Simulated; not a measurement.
What PBE and PBE0 cost for C60H42

C60H42 has 102 atoms, and is taken here with a charge of +1 and with spin multiplicity 2. A run at the PBE0-D4/def2-TZVP level (2112 basis functions) needed 38 s, on one NVIDIA H100 GPU and 11 threads of an AMD EPYC 7R13 (Zen 3). Every run below took under a minute.

Neighbour distances: C–C 1.39 to 1.48 Å, C–H 1.09 Å. Single points, run with an electronic-structure code. Settings: def2-TZVP (2112 functions); unrestricted; no search from other starts; density fitting. Each one ran with one NVIDIA H100 GPU and 11 threads of an AMD EPYC 7R13 (Zen 3).

Method     Energy (hartree)  Wall time  Notes
PBE-D4     −2309.49977       20 s       started from an earlier run
revPBE-D4  −2312.14616       18 s       started from an earlier run
PBE0-D4    −2309.67535       38 s

No ratio to PBE-D4 is drawn for PBE0-D4, since the runs differ in settings.

The PBE0-D4 run was launched with:
    dft run in.yaml --threads 11 --pin off --events-out ev --progress --plain --max-ram 166912MiB --backend cuda --devices 0, --max-vram 75GiB

Times are wall-clock times, each measured once on a shared host, where other jobs can slow it. The times of the program are those of a development build of December 2026. Results belong to these settings; their convergence is not shown here.
